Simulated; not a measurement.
# What r²SCAN and CCSD(T) cost for C5H3ClO

C5H3ClO (SMILES C#CC(Cl)C=C=O) has 10 atoms, and is taken here as neutral and with spin multiplicity 1. A run at the CCSD(T)/def2-SVP level (117 basis functions) finished in 19 s, on 2 threads of an Arm Neoverse V1. Every run below took under a minute.

Neighbour distances: C–Cl 1.87 Å, C–O 1.16 Å, C–C 1.21 to 1.49 Å, C–H 1.07 to 1.10 Å. Single points, computed with an electronic-structure code. Hardware for each run: 2 threads of an Arm Neoverse V1.
- MP2 (def2-TZVPP, 270 functions; 11 frozen orbitals): 9.0 s; energy −726.63637 hartree, correlation energy −1.18348 hartree
- CCSD(T) (def2-SVP, 117 functions; 11 frozen orbitals): 19 s; energy −726.01231 hartree, correlation energy −1.02635 hartree

No cost ratio is given, since the runs differ in settings.

Another geometry was used too. Neighbour distances: C–Cl 1.84 Å, C–O 1.16 Å, C–C 1.20 to 1.49 Å, C–H 1.05 to 1.09 Å. Single point, run with an electronic-structure code. Settings: def2-SVP (117 functions); no search from other starts. r²SCAN-D4 took 2.3 s on 2 threads of an Arm Neoverse V1. Result: energy −727.11937 hartree.

The CCSD(T)/def2-SVP run was launched with `dft run input.yaml --threads 2 --pin off --max-ram 4350MiB --events-out events.jsonl --progress --plain --runs-dir runs`.

Times are wall-clock times, each measured once on a host shared with other jobs, which makes it rough. The times of the program are those of a development build of December 2026. Unless noted, its times include a search for a lower state from other starts. Results belong to these settings; their convergence is not shown here.
